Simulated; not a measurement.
# What HF and r²SCAN cost for C3H4Al

C3H4Al (SMILES [C]1[CH]2[CH2][AlH-]12) has 8 atoms, and is taken here with a charge of −1 and with spin multiplicity 1. A run at the r²SCAN-D4/def2-SVPD level (116 basis functions) took 3.6 s, on 2 threads of an Intel Xeon at 2.5 GHz (Skylake/Cascade Lake).

Neighbour distances: Al–C 1.96 to 2.24 Å, C–C 1.36 to 1.53 Å, Al–H 1.68 Å, C–H 1.10 to 1.11 Å. Single points, computed with an electronic-structure code. Hardware for each run: 2 threads of an Intel Xeon at 2.5 GHz (Skylake/Cascade Lake).
- r²SCAN-D4 (def2-SVPD, 116 functions; no search from other starts): 3.6 s; energy −358.78384 hartree, HOMO–LUMO gap 1.43 eV
- HF (STO-3G, 28 functions): 0.33 s; energy −353.20330 hartree

No cost ratio is given, since the runs differ in settings. The highest filled level lies above zero in at least one run, where the extra charge is then held only by the finite basis.

The r²SCAN-D4/def2-SVPD run was launched with `dft run input.yaml --threads 2 --pin off --max-ram 4350MiB --events-out events.jsonl --progress --plain --runs-dir runs`.

Times are wall-clock times, each measured once on a shared host, where other jobs can slow it. The program was a development build of December 2026, and later builds may differ in speed. Unless noted, its times include a search for a lower state from other starts. The results hold for the settings shown, and need not be converged.
